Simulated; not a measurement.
YH2: results and run times by method

The system is a crystal of composition YH2. A relaxation of cell and atoms at the r²SCAN level (3 atoms, 16×16×16 k mesh) took 32 s, on 1 thread of an Arm Neoverse V1.

Starting cell: 3 atoms, space group Fm-3m, edges of 3.675 Å, angles of 60°, 11.70 Å³ per atom. Relaxations of cell and atoms, computed with an electronic-structure code. Settings: a 16×16×16 k mesh; no spin polarisation.

Method  Basis        Relaxed volume (Å³/atom)  Gap (eV)  Wall time  Hardware
PBE     PAW, 420 eV  11.76                     none      11 s       1 thread, Arm Neoverse V2
r²SCAN  PAW, 500 eV  11.73                     none      32 s       1 thread, Arm Neoverse V1

No ratio is drawn from the two times, since the runs differ in hardware and settings.

The r²SCAN run was launched with:
    dft run input.yaml --threads 1 --pin off --max-ram 2560MiB --backend cpu --events-out ev --progress --plain --runs-dir out

Times are wall-clock times, each measured once on a shared host, where other jobs can slow it. The program was a development build of December 2026, and later builds may differ in speed. The results hold for the settings shown, and need not be converged.
